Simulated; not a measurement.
# Timings for Ge2Te5: PBE, MP2 and more

Ge2Te5 has 7 atoms, and is taken here as neutral and with spin multiplicity 1. A run at the MP2/def2-SVP level (194 basis functions) needed 13 s, on 4 threads of an Arm Neoverse V1, building on an earlier run. Every run below took under a minute.

Neighbour distances: Te–Te 2.73 to 2.85 Å, Ge–Te 2.57 to 2.74 Å, Ge–Ge 2.31 Å. Single points, run with an electronic-structure code. Settings: no search from other starts; core potential; started from an earlier run. Each run used 4 threads of an Arm Neoverse V1.
- PBE-D4 (def2-TZVP, 346 functions; also forces): 12 s; energy −5493.71843 hartree, HOMO–LUMO gap 1.35 eV, dipole 0.53 D
- r²SCAN-D4 (def2-TZVP, 346 functions): 21 s; energy −5494.84312 hartree, HOMO–LUMO gap 1.56 eV
- HF (def2-TZVP, 346 functions): 26 s; energy −5485.87953 hartree, HOMO–LUMO gap 6.79 eV
- PBE0-D4 (def2-TZVP, 346 functions): 37 s; energy −5493.88356 hartree, HOMO–LUMO gap 2.66 eV
- PBE-QIDH (def2-TZVP, 346 functions; 38 frozen orbitals): 52 s; energy −5492.37265 hartree
- MP2 (def2-SVP, 194 functions; 38 frozen orbitals): 13 s; energy −5486.32726 hartree, correlation energy −1.03403 hartree

No ratio to PBE-D4/def2-TZVP is drawn for the higher levels, since the runs differ in settings.

The MP2/def2-SVP run was launched with `dft run in.yaml --threads 4 --pin off --events-out ev --progress --plain --max-ram 4787MiB`.

Times are wall-clock times, each measured once on a host shared with other jobs, which makes it rough. The program was a development build of December 2026, and later builds may differ in speed. Results belong to these settings; their convergence is not shown here.
